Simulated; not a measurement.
# How long does B3LYP take for AlSiNH5OCl?

AlSiNH5OCl has 10 atoms, and is taken here as neutral and with spin multiplicity 1. A geometry optimisation at the B3LYP/6-31G level (67 basis functions) took 69 s, on 1 thread of an Arm Neoverse V2.

Neighbour distances at the start include: Al–Cl 2.23 Å, Si–O 1.68 Å, Al–O 1.78 Å, Al–N 1.92 Å. Geometry optimisations, run with an electronic-structure code.
- r²SCAN-D4 (STO-3G, 42 functions): 98 s on 1 thread of an Arm Neoverse V1; energy −1112.11743 hartree, dipole 3.74 D
- B3LYP (6-31G, 67 functions): 69 s on 1 thread of an Arm Neoverse V2; energy −1125.19376 hartree, dipole 3.30 D
- PBE0-D4 (STO-3G, 42 functions): 34 s on 1 thread of an Intel Xeon 6975P-C (Granite Rapids); energy −1111.73341 hartree, dipole 3.83 D

No ratio to r²SCAN-D4/STO-3G is drawn for B3LYP/6-31G or PBE0-D4/STO-3G, since the runs differ in hardware or settings.

The B3LYP/6-31G run was launched with `dft run input.yaml --threads 1 --pin off --max-ram 2048MiB --backend cpu --events-out ev --progress --plain --runs-dir out`.

Times are wall-clock times, each measured once on a host shared with other jobs, which makes it rough. The times of the program are those of a development build of December 2026. Unless noted, its times include a search for a lower state from other starts. Results belong to these settings; their convergence is not shown here.
